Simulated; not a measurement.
Sn3H6 at 3 levels of theory: results, times and hardware

Sn3H6 has 9 atoms, and is taken here as neutral and with spin multiplicity 3, which need not be its ground state. A run at the PBE0-D4/def2-TZVP level (186 basis functions) finished in 8.5 s, on 4 threads of an Arm Neoverse V2.

Neighbour distances: Sn–Sn 2.78 to 3.34 Å, Sn–H 1.71 to 2.04 Å. Single points, run with an electronic-structure code. Settings: def2-TZVP (186 functions); unrestricted; no search from other starts; core potential. Hardware for each run: 4 threads of an Arm Neoverse V2.

Method     Energy (hartree)  Wall time  Notes
PBE-D4     −646.38032        3.5 s      started from an earlier run
r²SCAN-D4  −646.63153        7.5 s      started from an earlier run
PBE0-D4    −646.40833        8.5 s

No ratio to PBE-D4 is drawn for r²SCAN-D4 or PBE0-D4, because of different settings or a start from an earlier run.

The PBE0-D4 run was launched with:
    dft run in.yaml --threads 4 --pin off --events-out ev --progress --plain --max-ram 3916MiB

Times are wall-clock times, each measured once on a host shared with other jobs, which makes it rough. The times of the program are those of a development build of December 2026. Results belong to these settings; their convergence is not shown here.
